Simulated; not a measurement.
How long does B3LYP take for C2H9B2FSi?

C2H9B2FSi (SMILES B[SiH2]C(F)BC) has 15 atoms, and is taken here as neutral and with spin multiplicity 1. A geometry optimisation at the B3LYP/STO-3G level (43 basis functions) finished in 1.9 min, on 1 thread of an Arm Neoverse V1. Every run below took under ten minutes.

Neighbour distances at the start include: Si–C 1.84 Å, B–Si 1.94 Å, C–F 1.36 Å, B–C 1.60 to 1.61 Å. Geometry optimisations, run with an electronic-structure code. Settings: STO-3G (43 functions).

Method  Energy (hartree)  Dipole (D)  Wall time  Hardware                                                Notes
r²SCAN  −514.12514        1.20        6.8 min    1 thread, Intel Xeon at 2.5 GHz (Skylake/Cascade Lake)
B3LYP   −514.26516        1.24        1.9 min    1 thread, Arm Neoverse V1                               no search from other starts

No cost ratio is given, since the runs differ in hardware and settings.

The B3LYP run was launched with:
    dft run input.yaml --threads 1 --pin off --max-ram 2048MiB --backend cpu --events-out ev --progress --plain --runs-dir out

Times are wall-clock times, each measured once on a host shared with other jobs, which makes it rough. The program was a development build of December 2026, and later builds may differ in speed. Unless noted, its times include a search for a lower state from other starts. The results hold for the settings shown, and need not be converged.
